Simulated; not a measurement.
# How long does PBE0 take for W3O9?

W3O9 has 12 atoms, and is taken here as neutral and with spin multiplicity 3, which need not be its ground state. A run at the PBE0-D4/def2-SVP level (222 basis functions) finished in 30 s, on 4 threads of an Arm Neoverse N1.

Neighbour distances: W–W 2.87 to 3.18 Å, W–O 1.72 to 2.01 Å, O–O 1.49 Å. Single points, computed with an electronic-structure code. Settings: def2-SVP (222 functions); unrestricted; no search from other starts; core potential. Each run used 4 threads of an Arm Neoverse N1.

| Method | Energy (hartree) | Wall time | Notes |
| --- | --- | --- | --- |
| PBE-D4 | −877.49928 | 21 s | started from an earlier run |
| r²SCAN-D4 | −877.77907 | 46 s | started from an earlier run |
| PBE0-D4 | −877.19762 | 30 s |  |

No ratio to PBE-D4 is drawn for r²SCAN-D4 or PBE0-D4, because of different settings or a start from an earlier run.

The PBE0-D4 run was launched with `dft run in.yaml --threads 4 --pin off --events-out ev --progress --plain --max-ram 6963MiB`.

Each time is the wall time of a single run on a host shared with other jobs, which makes it rough. The times of the program are those of a development build of December 2026. The results hold for the settings shown, and need not be converged.
